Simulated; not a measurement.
# What PBE and r²SCAN cost for KHg11

The system is a periodic cell of composition KHg11. A relaxation of cell and atoms at the r²SCAN level (36 atoms, 4×4×4 k mesh) needed 15 min, on 4 threads of an Arm Neoverse V2.

Starting cell: 36 atoms, space group Pm-3m, edges of 10.154 Å, angles of 90°, 29.08 Å³ per atom. Relaxations of cell and atoms, run with an electronic-structure code. Settings: a 4×4×4 k mesh; no spin polarisation. Each run used 4 threads of an Arm Neoverse V2.

| Method | Basis | Relaxed volume (Å³/atom) | Gap (eV) | Wall time |
| --- | --- | --- | --- | --- |
| PBE | PAW, 420 eV | 30.81 | none | 8.0 min |
| r²SCAN | PAW, 500 eV | 28.48 | none | 15 min |

No cost ratio is given, since the runs differ in settings.

The r²SCAN run was launched with `dft run input.yaml --threads 4 --pin off --max-ram 8192MiB --backend cpu --events-out ev --progress --plain --runs-dir out`.

Each time is the wall time of a single run on a host shared with other jobs, which makes it rough. The times of the program are those of a development build of December 2026. Results belong to these settings; their convergence is not shown here.
